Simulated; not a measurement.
# How long does r²SCAN take for CaB2SnO6?

The system is a crystal of composition CaB2SnO6. A relaxation of the atoms at the r²SCAN level (10 atoms, 5×5×5 k mesh) needed 68 s, on 2 threads of an Intel Xeon 6975P-C (Granite Rapids), building on an earlier run.

Starting cell: 10 atoms, space group R-3, edges of 4.910, 4.910 and 6.114 Å, angles of 66.3°, 90° and 60°, 11.31 Å³ per atom. Relaxation of the atoms, computed with an electronic-structure code. Further output: DOS, Bader charges, populations and fields on a grid. Settings: plane waves to 500 eV with PAW; a 5×5×5 k mesh; no spin polarisation; started from an earlier run. r²SCAN took 68 s on 2 threads of an Intel Xeon 6975P-C (Granite Rapids). Result: gap 4.57 eV.

Another cell: 10 atoms, space group R-3, edges of 4.917, 4.917 and 6.123 Å, angles of 66.3°, 90° and 60°, 11.36 Å³ per atom. Single point with forces and stress, run with an electronic-structure code. Settings: plane waves to 420 eV with PAW; a 5×5×5 k mesh; no spin polarisation. PBE took 7.4 s on 1 thread of an Arm Neoverse V1. Result: gap 3.91 eV, pressure −0.1 GPa, largest force 0.516 eV/Å.

The forces show that the atoms are well away from equilibrium.

The r²SCAN run was launched with `dft run input.yaml --threads 2 --pin off --max-ram 3584MiB --backend cpu --events-out ev --progress --plain --runs-dir out`.

Times are wall-clock times, each measured once on a shared host, where other jobs can slow it. The times of the program are those of a development build of December 2026. Gaps are read on the k mesh, which can miss the band edges. The results hold for the settings shown, and need not be converged.
